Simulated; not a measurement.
# How long does r²SCAN take for C2H4ClSi?

C2H4ClSi (SMILES C#C[SiH3].[Cl-]) has 8 atoms, and is taken here with a charge of −1 and with spin multiplicity 1. A run at the r²SCAN-D4/def2-SVPD level (123 basis functions) took 1.9 s, on 2 threads of an Arm Neoverse V2.

Neighbour distances: Si–C 1.83 Å, C–C 1.21 Å, Si–H 1.47 Å, C–H 1.07 Å. No bond of normal length joins C2H4Si and Cl, which come within 2.21 Å. Single points, run with an electronic-structure code. Each one ran with 2 threads of an Arm Neoverse V2.
- r²SCAN-D4 (def2-SVPD, 123 functions; no search from other starts): 1.9 s; energy −827.93542 hartree
- HF (STO-3G, 32 functions): 0.08 s; energy −817.15524 hartree

No ratio is drawn from the two times, since the runs differ in settings.

The r²SCAN-D4/def2-SVPD run was launched with `dft run input.yaml --threads 2 --pin off --max-ram 4350MiB --events-out events.jsonl --progress --plain --runs-dir runs`.

Times are wall-clock times, each measured once on a shared host, where other jobs can slow it. The times of the program are those of a development build of December 2026. Unless noted, its times include a search for a lower state from other starts. The results hold for the settings shown, and need not be converged.
